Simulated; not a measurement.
Timings for C4H7NS: BLYP, CCSD(T) and more

C4H7NS (SMILES CC1(S)CC=N1) has 13 atoms, and is taken here as neutral and with spin multiplicity 1. A run at the CCSD(T)/def2-TZVPP level (295 basis functions) needed 2.5 min, on 4 threads of an Intel Xeon 6975P-C (Granite Rapids).

Neighbour distances include: C–S 1.82 Å, C–N 1.28 to 1.49 Å, C–C 1.49 to 1.56 Å, S–H 1.34 Å. Single points, computed with an electronic-structure code. Each run used 4 threads of an Intel Xeon 6975P-C (Granite Rapids).

Method     Basis                       Energy (hartree)  Correlation energy (hartree)  HOMO–LUMO gap (eV)  Dipole (D)  Wall time  Notes
BLYP-D4    def2-TZVPP (295 functions)  −609.54418        –                             4.00                –           1.6 s
revPBE-D4  def2-TZVPP (295 functions)  −609.52410        –                             4.06                –           1.6 s
B97M-V     def2-TZVPP (295 functions)  −609.51499        –                             4.68                –           5.0 s
r²SCAN-D4  def2-TZVPP (295 functions)  −609.46651        –                             4.48                3.24        3.0 s      also forces
HSE06-D4   def2-TZVPP (295 functions)  −609.21659        –                             5.59                –           2.5 s
LC-ωPBE    def2-TZVPP (295 functions)  −609.36566        –                             11.59               –           2.0 s
PBE0-D4    def2-TZVPP (295 functions)  −609.23679        –                             6.38                –           2.2 s
B2PLYP     def2-TZVPP (295 functions)  −609.30287        –                             –                   –           4.6 s      10 frozen orbitals
MP2        def2-QZVPP (565 functions)  −608.69150        −1.11260                      –                   –           23 s       10 frozen orbitals
RPA@PBE    def2-TZVPP (295 functions)  −609.19183        −1.69608                      –                   –           4.0 s      10 frozen orbitals
CCSD(T)    def2-TZVPP (295 functions)  −608.69752        −1.13932                      –                   –           2.5 min    10 frozen orbitals

On like hardware and at like settings, B2PLYP/def2-TZVPP took about 2.9 times as long as BLYP-D4/def2-TZVPP, RPA@PBE/def2-TZVPP about 2.6 times and CCSD(T)/def2-TZVPP about 97 times. No ratio to BLYP-D4/def2-TZVPP is drawn for r²SCAN-D4/def2-TZVPP or MP2/def2-QZVPP, since the runs differ in settings.

The CCSD(T)/def2-TZVPP run was launched with:
    dft run in.yaml --threads 4 --pin off --events-out ev --progress --plain --max-ram 10444MiB

Times are wall-clock times, each measured once on a shared host, where other jobs can slow it. The times of the program are those of a development build of December 2026. Unless noted, its times include a search for a lower state from other starts. Results belong to these settings; their convergence is not shown here.
